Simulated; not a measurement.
# What PBEsol and HSE06 cost for CoB31P32

The system is a supercell of composition CoB31P32 with a charge of −1 per cell. A run at the HSE06 level (64 atoms, 1×1×1 shifted k mesh) finished in 6.5 min, on 7 threads of an Arm Neoverse V2. Every run below took under ten minutes.

Starting cell: 64 atoms, edges of 9.040 Å, angles of 90°, 11.54 Å³ per atom. Relaxation of the atoms, run with an electronic-structure code. Further output: populations. Settings: plane waves to 420 eV with PAW; a 1×1×1 shifted k mesh; spin-polarised; symmetry off. PBEsol took 89 s on 7 threads of an Arm Neoverse V2. Result: gap 0.24 eV, net moment 1.00 μB.

Cell: 64 atoms, edges of 9.040 Å, angles of 90°, 11.54 Å³ per atom. Its atoms' positions may differ from those above. Single point with forces, populations and analysis of states, run with an electronic-structure code. Settings: plane waves to 420 eV with PAW; a 1×1×1 shifted k mesh; spin-polarised; symmetry off. HSE06 took 6.5 min on 7 threads of an Arm Neoverse V2. Result: largest force 0.550 eV/Å.

At one k point in this cell, the results of HSE06 may be off. The forces show that the atoms are well away from equilibrium.

The HSE06 run was launched with `dft run in.yaml --threads 7 --pin off --max-ram 13300MiB --runs-dir r --events-out ev --progress --plain`.

Each time is the wall time of a single run on a shared host, where other jobs can slow it. The times of the program are those of a development build of December 2026. With spin, its times can include a search for a lower state. Gaps lie between the cell's highest filled and lowest empty level on the k mesh. The results hold for the settings shown, and need not be converged.
